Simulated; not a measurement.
# Timings for Li32CCl31: PBEsol and HSE06

The system is a supercell of composition Li32CCl31 with a charge of −3 per cell. A run at the HSE06 level (64 atoms, 1×1×1 shifted k mesh) needed 2.8 min, on 7 threads of an Arm Neoverse V2. Every run below took under five minutes.

Cell: 64 atoms, edges of 10.133 Å, angles of 90°, 16.26 Å³ per atom. Single point with forces, populations and analysis of states, run with an electronic-structure code. Settings: plane waves to 420 eV with PAW; a 1×1×1 shifted k mesh; no spin polarisation; symmetry off. HSE06 took 2.8 min on 7 threads of an Arm Neoverse V2. Result: gap 2.99 eV, largest force 0.095 eV/Å.

Starting cell: 64 atoms, edges of 10.133 Å, angles of 90°, 16.26 Å³ per atom. Its atoms' positions may differ from those above. Relaxation of the atoms, computed with an electronic-structure code. Further output: populations. Settings: plane waves to 420 eV with PAW; a 1×1×1 shifted k mesh; no spin polarisation; symmetry off. PBEsol took 52 s on 7 threads of an Arm Neoverse V2. Result: gap 1.98 eV.

The HSE06 run was launched with `dft run in.yaml --threads 7 --pin off --max-ram 13300MiB --runs-dir r --events-out ev --progress --plain`.

Each time is the wall time of a single run on a shared host, where other jobs can slow it. The program was a development build of December 2026, and later builds may differ in speed. Gaps lie between the cell's highest filled and lowest empty level on the k mesh. Results belong to these settings; their convergence is not shown here.
